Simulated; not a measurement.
# How long does HSE06 take for Si63C63F?

The system is a supercell of composition Si63C63F with a charge of −2 per cell. A run at the HSE06 level (127 atoms, 1×1×1 shifted k mesh) finished in 81 s, on one NVIDIA H100 GPU and 4 threads of an AMD EPYC 7R13 (Zen 3), building on an earlier run. Every run below took under five minutes.

Cell: 127 atoms, edges of 12.388 Å, angles of 60°, 10.58 Å³ per atom. Single points with forces, computed with an electronic-structure code. Settings: spin-polarised; total moment held. Each one ran with one NVIDIA H100 GPU and 4 threads of an AMD EPYC 7R13 (Zen 3).
- PBE (plane waves to 420 eV with PAW (an earlier set); 2×2×2 shifted mesh; started from an earlier run; also populations, field gradients and analysis of states): 33 s; gap 0.01 eV, largest force 0.530 eV/Å, net moment 1.00 μB
- r²SCAN (plane waves to 500 eV with PAW (an earlier set); 2×2×2 shifted mesh): 17 s; no gap, largest force 0.904 eV/Å, net moment 1.00 μB
- HSE06 (plane waves to 420 eV with PAW (an earlier set); 1×1×1 shifted mesh; started from an earlier run; also populations, field gradients and analysis of states): 81 s; gap 0.58 eV, largest force 0.428 eV/Å, net moment 1.00 μB

No ratio to PBE is drawn for r²SCAN or HSE06, since the runs differ in settings. At one k point in this cell, the results of HSE06 may be off.

Each time is the wall time of a single run on a shared host, where other jobs can slow it. Other jobs may have used the GPU too. The program was a development build of December 2026, and later builds may differ in speed. With spin, its times can include a search for a lower state. Gaps lie between the cell's highest filled and lowest empty level on the k mesh. Results belong to these settings; their convergence is not shown here.
